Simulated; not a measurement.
# ScSiH3OCl2 at 2 levels of theory: results, times and hardware

ScSiH3OCl2 has 8 atoms, and is taken here as neutral and with spin multiplicity 3, which need not be its ground state. A run at the CCSD(T)/def2-SVP level (114 basis functions) finished in 30 s, on 2 threads of an Intel Xeon 6975P-C (Granite Rapids). Every run below took under a minute.

Neighbour distances include: Sc–Cl 2.29 to 2.30 Å, Sc–Si 2.58 Å, Sc–O 2.18 Å, Si–H 1.51 Å. Single points, run with an electronic-structure code. Settings: unrestricted. Each run used 2 threads of an Intel Xeon 6975P-C (Granite Rapids).
- MP2 (def2-TZVPP, 263 functions; 21 frozen orbitals): 9.9 s; energy −2045.56446 hartree, correlation energy −1.01020 hartree
- CCSD(T) (def2-SVP, 114 functions; 21 frozen orbitals): 30 s; energy −2044.76927 hartree, correlation energy −0.82528 hartree

No ratio is drawn from the two times, since the runs differ in settings.

The CCSD(T)/def2-SVP run was launched with `dft run input.yaml --threads 2 --pin off --max-ram 5220MiB --events-out events.jsonl --progress --plain --runs-dir runs`.

Each time is the wall time of a single run on a host shared with other jobs, which makes it rough. The times of the program are those of a development build of December 2026. Unless noted, its times include a search for a lower state from other starts. The results hold for the settings shown, and need not be converged.
